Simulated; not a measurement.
# How long does CCSD(T) take for C2O3?

C2O3 (SMILES O=c1oc1=O) has 5 atoms, and is taken here as neutral and with spin multiplicity 1. A run at the CCSD(T)/def2-TZVPP level (155 basis functions) needed 56 s, on 1 thread of an Intel Xeon at 2.5 GHz (Skylake/Cascade Lake). Every run below took under a minute.

Neighbour distances: C–O 1.18 to 1.42 Å, C–C 1.44 Å. Single points, run with an electronic-structure code. Each one ran with 1 thread of an Intel Xeon at 2.5 GHz (Skylake/Cascade Lake).
- PBE0 (def2-TZVPD, 194 functions; also forces): 15 s; energy −301.62773 hartree, HOMO–LUMO gap 6.14 eV, dipole 0.01 D
- CCSD(T) (def2-TZVPP, 155 functions; 5 frozen orbitals): 56 s; energy −301.40455 hartree, correlation energy −1.03122 hartree

No cost ratio is given, since the runs differ in settings.

Another geometry was used too. Neighbour distances: C–O 1.17 to 1.39 Å, C–C 1.41 Å. Single point, computed with an electronic-structure code. Settings: def2-SVP (70 functions); no search from other starts. r²SCAN-D4 took 2.0 s on 1 thread of an Intel Xeon at 2.5 GHz (Skylake/Cascade Lake). Result: energy −301.44735 hartree.

The CCSD(T)/def2-TZVPP run was launched with `dft run input.yaml --threads 1 --pin off --max-ram 2610MiB --events-out events.jsonl --progress --plain --runs-dir runs`.

Times are wall-clock times, each measured once on a host shared with other jobs, which makes it rough. The times of the program are those of a development build of December 2026. Unless noted, its times include a search for a lower state from other starts. Results belong to these settings; their convergence is not shown here.
